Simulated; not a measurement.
# C3Ge5 at 6 levels of theory: results, times and hardware

C3Ge5 has 8 atoms, and is taken here as neutral and with spin multiplicity 1. A run at the MP2/def2-SVP level (202 basis functions) finished in 12 s, on 4 threads of an Arm Neoverse V1, building on an earlier run.

Neighbour distances: Ge–Ge 2.66 to 2.96 Å, Ge–C 1.98 to 2.28 Å, C–C 1.40 Å. Single points, run with an electronic-structure code. Settings: no search from other starts; started from an earlier run. Each one ran with 4 threads of an Arm Neoverse V1.

| Method | Basis | Energy (hartree) | Correlation energy (hartree) | HOMO–LUMO gap (eV) | Dipole (D) | Wall time | Notes |
| --- | --- | --- | --- | --- | --- | --- | --- |
| PBE-D4 | def2-TZVP (333 functions) | −10497.63599 | – | 0.51 | 2.66 | 12 s | also forces |
| r²SCAN-D4 | def2-TZVP (333 functions) | −10499.19048 | – | 0.70 | – | 22 s |  |
| BHLYP-D4 | def2-TZVP (333 functions) | −10499.12818 | – | 3.40 | – | 27 s |  |
| PBE0-D4 | def2-TZVP (333 functions) | −10497.87494 | – | 1.95 | – | 31 s |  |
| r²SCAN0-D4 | def2-TZVP (333 functions) | −10499.06973 | – | 2.06 | – | 34 s |  |
| MP2 | def2-SVP (202 functions) | −10490.36322 | −1.49051 | – | – | 12 s | 48 frozen orbitals |

No ratio to PBE-D4/def2-TZVP is drawn for the higher levels, since the runs differ in settings.

The MP2/def2-SVP run was launched with `dft run in.yaml --threads 4 --pin off --events-out ev --progress --plain --max-ram 4787MiB`.

Times are wall-clock times, each measured once on a shared host, where other jobs can slow it. The times of the program are those of a development build of December 2026. The results hold for the settings shown, and need not be converged.
